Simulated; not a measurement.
# C4H4BClO at 2 levels of theory: results, times and hardware

C4H4BClO (SMILES OC1=C(Cl)BC=C1) has 11 atoms, and is taken here as neutral and with spin multiplicity 1. A run at the r²SCAN-D4/def2-SVP level (122 basis functions) finished in 3.3 s, on 2 threads of an AMD EPYC 7R43 (Zen 3).

Neighbour distances include: C–Cl 1.73 Å, C–O 1.34 Å, C–C 1.33 to 1.49 Å, B–C 1.54 to 1.59 Å. Single points, run with an electronic-structure code. Each one ran with 2 threads of an AMD EPYC 7R43 (Zen 3).
- r²SCAN-D4 (def2-SVP, 122 functions; no search from other starts): 3.3 s; energy −714.53512 hartree, HOMO–LUMO gap 1.45 eV
- HF (STO-3G, 43 functions): 0.61 s; energy −704.66808 hartree

No cost ratio is given, since the runs differ in settings.

The r²SCAN-D4/def2-SVP run was launched with `dft run input.yaml --threads 2 --pin off --max-ram 5220MiB --events-out events.jsonl --progress --plain --runs-dir runs`.

Times are wall-clock times, each measured once on a host shared with other jobs, which makes it rough. The program was a development build of December 2026, and later builds may differ in speed. Unless noted, its times include a search for a lower state from other starts. Results belong to these settings; their convergence is not shown here.
